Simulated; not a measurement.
# What PBE and B3LYP cost for C2S4

C2S4 (SMILES S=C=S.S=C=S) has 6 atoms, and is taken here as neutral and with spin multiplicity 1. A geometry optimisation at the B3LYP-D4/def2-TZVPP level (230 basis functions) needed 2.3 min, on 4 threads of an Intel Xeon at 2.5 GHz (Skylake/Cascade Lake).

Neighbour distances at the start: C–S 1.57 Å. No bond of normal length joins CS2 and CS2, which come within 3.59 Å. Geometry optimisations, computed with an electronic-structure code.

| Method | Basis | Energy (hartree) | Wall time | Hardware |
| --- | --- | --- | --- | --- |
| PBE-D4 | def2-SVP (100 functions) | −1667.68032 | 7.2 s | 4 threads, Arm Neoverse V2 |
| r²SCAN-D4 | def2-TZVPP (230 functions) | −1668.92592 | 1.7 min | 4 threads, Intel Xeon at 2.5 GHz (Skylake/Cascade Lake) |
| HF | 6-31G* (106 functions) | −1665.76821 | 26 s | 4 threads, Arm Neoverse V2 |
| B3LYP-D4 | def2-TZVPP (230 functions) | −1669.14652 | 2.3 min | 4 threads, Intel Xeon at 2.5 GHz (Skylake/Cascade Lake) |
| PBE0-D4 | def2-TZVPP (230 functions) | −1668.42067 | 2.6 min | 4 threads, Intel Xeon at 2.5 GHz (Skylake/Cascade Lake) |

No ratio to PBE-D4/def2-SVP is drawn for r²SCAN-D4/def2-TZVPP, B3LYP-D4/def2-TZVPP or PBE0-D4/def2-TZVPP, since the runs differ in hardware and settings.

Neighbour distances at the start: C–S 1.54 to 1.57 Å. No bond of normal length joins CS2 and CS2, which come within 3.50 Å. Geometry optimisation, computed with an electronic-structure code. Settings: aug-cc-pV(T+d)Z. MP2 (22 frozen orbitals) took 93 s on 4 threads of an AMD EPYC 9R45 (Zen 5). Result: energy −1666.95797 hartree, correlation energy −1.01973 hartree.

The B3LYP-D4/def2-TZVPP run was launched with `dft run input.yaml --threads 4 --pin off --max-ram 10240MiB --backend cpu --events-out ev --progress --plain --runs-dir out`.

Each time is the wall time of a single run on a host shared with other jobs, which makes it rough. The program was a development build of December 2026, and later builds may differ in speed. Unless noted, its times include a search for a lower state from other starts. Results belong to these settings; their convergence is not shown here.
